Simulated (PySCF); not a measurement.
# C6H4S2 at 2 levels of theory: results, times and hardware

C6H4S2 (SMILES c1cc2sccc2s1) has 12 atoms, and is taken here as neutral and with spin multiplicity 1. An NMR calculation at the PBE0/pcSseg-1 level (170 basis functions) needed 20 s in PySCF, on 1 thread of an Arm Neoverse V1. Every run below took under a minute.

Neighbour distances: C–S 1.73 Å, C–C 1.36 to 1.41 Å, C–H 1.07 Å. NMR calculations, computed with PySCF 2.14.0 (with in-house routines). Settings: density fitting. Each run used 1 thread of an Arm Neoverse V1.
- revPBE (STO-3G, 52 functions): 7.2 s; mean C shielding 123.6 ppm, mean H shielding 26.88 ppm, HOMO–LUMO gap 4.35 eV
- PBE0 (pcSseg-1, 170 functions; also field gradients): 20 s; mean C shielding 51.6 ppm, mean H shielding 24.39 ppm, HOMO–LUMO gap 5.51 eV

No ratio is drawn from the two times, since the runs differ in settings.

Each time is the wall time of a single run on a host shared with other jobs, which makes it rough. The results hold for the settings shown, and need not be converged.
